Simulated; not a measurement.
# The cost of calculations on Si128C127O

The system is a supercell of composition Si128C127O. A run at the HSE06 level (256 atoms, 1×1×1 shifted k mesh) took 4.5 min, on one NVIDIA GB300 GPU and 8 threads of an Arm Neoverse V2. Every run below took under five minutes.

Cell: 256 atoms, edges of 12.312, 10.663 and 20.152 Å, angles of 90°, 10.33 Å³ per atom. Single point with forces, populations and analysis of states, computed with an electronic-structure code. Settings: plane waves to 420 eV with PAW; a 1×1×1 shifted k mesh; no spin polarisation; symmetry off. HSE06 took 4.5 min on one NVIDIA GB300 GPU and 8 threads of an Arm Neoverse V2. Result: gap 1.34 eV, largest force 0.311 eV/Å.

Starting cell: 256 atoms, edges of 12.312, 10.663 and 20.152 Å, angles of 90°, 10.33 Å³ per atom. Its atoms' positions may differ from those above. Relaxation of the atoms, run with an electronic-structure code. Further output: populations. Settings: plane waves to 420 eV with PAW; a 1×1×1 shifted k mesh; no spin polarisation; symmetry off. PBEsol took 61 s on one NVIDIA GB300 GPU and 8 threads of an Arm Neoverse V2. Result: gap 0.77 eV.

The HSE06 run was launched with `dft run in.yaml --threads 8 --pin off --max-ram 118750MiB --runs-dir r --events-out ev --progress --plain --backend cuda --devices 0,`.

Each time is the wall time of a single run on a host shared with other jobs, which makes it rough. Other jobs may have used the GPU too. The times of the program are those of a development build of December 2026. Gaps lie between the cell's highest filled and lowest empty level on the k mesh. Results belong to these settings; their convergence is not shown here.
